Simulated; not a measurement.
# What HF and r²SCAN cost for C4H6N2S

C4H6N2S (SMILES SCn1cccn1) has 13 atoms, and is taken here as neutral and with spin multiplicity 1. A run at the r²SCAN-D4/def2-SVP level (132 basis functions) finished in 1.9 s, on 4 threads of an Arm Neoverse V1. Every run below took under ten seconds.

Neighbour distances include: C–S 1.85 Å, N–N 1.33 Å, C–N 1.32 to 1.42 Å, C–C 1.37 to 1.40 Å. Single points, computed with an electronic-structure code. Hardware for each run: 4 threads of an Arm Neoverse V1.
- r²SCAN-D4 (def2-SVP, 132 functions; no search from other starts): 1.9 s; energy −663.20771 hartree
- HF (STO-3G, 45 functions): 0.18 s; energy −653.72524 hartree

No ratio is drawn from the two times, since the runs differ in settings.

The r²SCAN-D4/def2-SVP run was launched with `dft run input.yaml --threads 4 --pin off --max-ram 7830MiB --events-out events.jsonl --progress --plain --runs-dir runs`.

Times are wall-clock times, each measured once on a shared host, where other jobs can slow it. The times of the program are those of a development build of December 2026. Unless noted, its times include a search for a lower state from other starts. The results hold for the settings shown, and need not be converged.
